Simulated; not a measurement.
# The cost of calculations on C4H2ClF3N2

C4H2ClF3N2 (SMILES FC(F)(F)c1cc(Cl)n[nH]1) has 12 atoms, and is taken here as neutral and with spin multiplicity 1. A run at the CCSD(T)/def2-SVP level (154 basis functions) needed 3.3 min, on 2 threads of an Intel Xeon at 2.5 GHz (Skylake/Cascade Lake). Every run below took under five minutes.

Neighbour distances include: C–Cl 1.72 Å, C–F 1.34 to 1.35 Å, N–N 1.34 Å, C–N 1.33 to 1.36 Å. Single points, run with an electronic-structure code. Each one ran with 2 threads of an Intel Xeon at 2.5 GHz (Skylake/Cascade Lake).

| Method | Basis | Energy (hartree) | Correlation energy (hartree) | Wall time | Notes |
| --- | --- | --- | --- | --- | --- |
| MP2 | def2-TZVPP (349 functions) | −1021.52152 | −1.95611 | 64 s | 14 frozen orbitals |
| CCSD(T) | def2-SVP (154 functions) | −1020.34211 | −1.60715 | 3.3 min | 14 frozen orbitals |

No cost ratio is given, since the runs differ in settings.

Another geometry was used too. Neighbour distances include: C–Cl 1.69 Å, C–F 1.34 Å, N–N 1.32 Å, C–N 1.32 to 1.35 Å. Single point, computed with an electronic-structure code. Settings: def2-SVP (154 functions); no search from other starts. r²SCAN-D4 took 8.4 s on 2 threads of an Intel Xeon at 2.5 GHz (Skylake/Cascade Lake). Result: energy −1021.98887 hartree, HOMO–LUMO gap 5.26 eV.

The CCSD(T)/def2-SVP run was launched with `dft run input.yaml --threads 2 --pin off --max-ram 5220MiB --events-out events.jsonl --progress --plain --runs-dir runs`.

Each time is the wall time of a single run on a shared host, where other jobs can slow it. The times of the program are those of a development build of December 2026. Unless noted, its times include a search for a lower state from other starts. Results belong to these settings; their convergence is not shown here.
